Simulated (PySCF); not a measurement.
# C4H14GeSi: results and run times by method

C4H14GeSi (SMILES [CH3][GeH2][C](C)(C)[SiH3]) has 20 atoms, and is taken here as neutral and with spin multiplicity 1. A run at the PBE0/def2-SVP level (176 basis functions) finished in 13 s in PySCF, on 1 thread of an AMD EPYC 7B13 (Zen 3). Every run below took under a minute.

Neighbour distances include: Ge–C 1.97 to 2.01 Å, Si–C 1.91 Å, C–C 1.53 Å, Ge–H 1.51 to 1.52 Å. NMR calculation, run with PySCF 2.14.0 (with in-house routines). Settings: pcSseg-1 (203 functions); density fitting; continuum solvent, tetrahydrofuran. WP04 took 33 s on 1 thread of an AMD EPYC 7B13 (Zen 3). Result: mean C shielding 159.2 ppm, mean H shielding 30.20 ppm, HOMO–LUMO gap 7.90 eV.

The geometry is the same as above. Single point, run with PySCF 2.14.0 (with in-house routines). Settings: def2-SVP (176 functions); density fitting; continuum solvent, tetrahydrofuran. PBE0 took 13 s on 1 thread of an AMD EPYC 7B13 (Zen 3). Result: energy −2526.28743 hartree, HOMO–LUMO gap 8.42 eV, dipole 0.81 D.

Each time is the wall time of a single run on a host shared with other jobs, which makes it rough. The results hold for the settings shown, and need not be converged.
